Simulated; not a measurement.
# The cost of calculations on BNH4OF

BNH4OF has 8 atoms, and is taken here as neutral and with spin multiplicity 2. A geometry optimisation at the BHLYP-D4/def2-SVP level (76 basis functions) finished in 45 s, on 2 threads of an Arm Neoverse V2.

Neighbour distances at the start include: B–F 1.33 Å, B–N 1.38 Å, O–H 0.97 Å, N–H 1.00 to 1.01 Å. No bond of normal length joins BNH3F and HO, which come within 2.11 Å. Geometry optimisation, computed with an electronic-structure code. Settings: def2-SVP (76 functions); unrestricted. BHLYP-D4 took 45 s on 2 threads of an Arm Neoverse V2. Result: energy −256.78157 hartree, dipole 2.79 D.

Neighbour distances at the start include: B–F 1.33 Å, B–N 1.39 Å, O–H 0.96 Å, N–H 0.99 to 1.00 Å. No bond of normal length joins BNH3F and HO, which come within 2.16 Å. Geometry optimisation, computed with an electronic-structure code. Settings: 6-31G* (68 functions); unrestricted. HF took 38 s on 1 thread of an Intel Xeon 6975P-C (Granite Rapids). Result: energy −255.80804 hartree, dipole 4.19 D.

The BHLYP-D4/def2-SVP run was launched with `dft run input.yaml --threads 2 --pin off --max-ram 3072MiB --backend cpu --events-out ev --progress --plain --runs-dir out`.

Times are wall-clock times, each measured once on a shared host, where other jobs can slow it. The program was a development build of December 2026, and later builds may differ in speed. Unless noted, its times include a search for a lower state from other starts. The results hold for the settings shown, and need not be converged.
